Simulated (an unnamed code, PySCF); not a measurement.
# The cost of calculations on C2H7GeN

C2H7GeN (SMILES C=[CH][GeH2][NH2]) has 11 atoms, and is taken here as neutral and with spin multiplicity 1. A run at the CCSD(T)/def2-SVP level (109 basis functions) finished in 11 s in the unnamed code, on 2 threads of an Intel Xeon.

Neighbour distances include: Ge–N 1.85 Å, Ge–C 1.95 Å, C–C 1.34 Å, Ge–H 1.54 to 1.55 Å. Single points, run with the unnamed code. Each one ran with 2 threads of an Intel Xeon.
- MP2 (def2-TZVPP, 239 functions; 12 frozen orbitals): 6.6 s; energy −2210.47098 hartree, correlation energy −0.80461 hartree
- CCSD(T) (def2-SVP, 109 functions; 12 frozen orbitals): 11 s; energy −2209.98039 hartree, correlation energy −0.73588 hartree

No cost ratio is given, since the runs differ in settings.

Another geometry was used too. Neighbour distances include: Ge–N 1.82 Å, Ge–C 1.95 Å, C–C 1.32 Å, Ge–H 1.50 to 1.52 Å. TDDFT calculation with polarisability, computed with PySCF 2.14.0 (with in-house routines). Settings: def2-SVPD (154 functions); density fitting; PBE0 (6 singlets and 2 triplets). Result: lowest singlet excitation 5.63 eV, HOMO–LUMO gap 6.81 eV.

Another geometry was used too. Neighbour distances include: Ge–N 1.81 Å, Ge–C 1.95 Å, C–C 1.32 Å, Ge–H 1.50 to 1.52 Å. Single point, run with the unnamed code. Settings: def2-SVP (109 functions); no search from other starts. r²SCAN-D4 took 2.0 s on 2 threads of an Intel Xeon. Result: energy −2211.70201 hartree.

The CCSD(T)/def2-SVP run was launched with `dft run input.yaml --threads 2 --pin off --max-ram 4350MiB --events-out events.jsonl --progress --plain --runs-dir runs`.

Times are wall-clock times, each measured once on a shared host, where other jobs can slow it. The unnamed code was a development build of December 2026, and later builds may differ in speed. Unless noted, its times include a search for a lower state from other starts. The results hold for the settings shown, and need not be converged.
